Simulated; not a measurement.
C5H6BF: results and run times by method

C5H6BF (SMILES CC1=CC=CB1F) has 13 atoms, and is taken here as neutral and with spin multiplicity 1. A run at the CCSD(T)/def2-SVP level (128 basis functions) finished in 34 s, on 2 threads of an Intel Xeon Platinum 8259CL (Cascade Lake). Every run below took under a minute.

Neighbour distances: B–F 1.32 Å, C–C 1.35 to 1.51 Å, B–C 1.57 to 1.60 Å, C–H 1.09 to 1.10 Å. Single points, computed with an electronic-structure code. Hardware for each run: 2 threads of an Intel Xeon Platinum 8259CL (Cascade Lake).

Method   Basis                       Energy (hartree)  Correlation energy (hartree)  Wall time  Notes
MP2      def2-TZVPP (301 functions)  −318.23686        −1.13292                      18 s       7 frozen orbitals
CCSD(T)  def2-SVP (128 functions)    −317.74569        −1.00273                      34 s       7 frozen orbitals

No cost ratio is given, since the runs differ in settings.

Another geometry was used too. Neighbour distances: B–F 1.31 Å, C–C 1.34 to 1.49 Å, B–C 1.57 to 1.60 Å, C–H 1.08 to 1.09 Å. Single point, run with an electronic-structure code. Settings: def2-SVP (128 functions); no search from other starts. r²SCAN-D4 took 2.6 s on 2 threads of an Intel Xeon Platinum 8259CL (Cascade Lake). Result: energy −318.43490 hartree, HOMO–LUMO gap 2.24 eV.

The CCSD(T)/def2-SVP run was launched with:
    dft run input.yaml --threads 2 --pin off --max-ram 5220MiB --events-out events.jsonl --progress --plain --runs-dir runs

Each time is the wall time of a single run on a host shared with other jobs, which makes it rough. The times of the program are those of a development build of December 2026. Unless noted, its times include a search for a lower state from other starts. Results belong to these settings; their convergence is not shown here.
